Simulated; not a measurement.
# YCoC: results and run times by method

The system is a crystal of composition YCoC. A relaxation of cell and atoms at the r²SCAN level (3 atoms, 12×12×12 k mesh) needed 13 min, on 1 thread of an Intel Xeon at 2.5 GHz (Skylake/Cascade Lake).

Starting cell: 3 atoms, space group P4/mmm, edges of 3.568, 3.568 and 3.619 Å, angles of 90°, 15.36 Å³ per atom. Relaxations of cell and atoms, run with an electronic-structure code.
- PBE (plane waves to 420 eV with PAW; 14×14×14 mesh; no spin polarisation): 68 s on 1 thread of an Arm Neoverse V2; relaxed volume 15.21 Å³/atom, no gap
- r²SCAN (plane waves to 500 eV with PAW; 12×12×12 mesh; spin-polarised; also populations): 13 min on 1 thread of an Intel Xeon at 2.5 GHz (Skylake/Cascade Lake); relaxed volume 15.30 Å³/atom, no gap, net moment 1.06 μB

No ratio is drawn from the two times, since the runs differ in hardware and settings.

The r²SCAN run was launched with `dft run input.yaml --threads 1 --pin off --max-ram 2560MiB --backend cpu --events-out ev --progress --plain --runs-dir out`.

Each time is the wall time of a single run on a shared host, where other jobs can slow it. The times of the program are those of a development build of December 2026. With spin, its times can include a search for a lower state. Some runs may not have reached the lowest state. The results hold for the settings shown, and need not be converged.
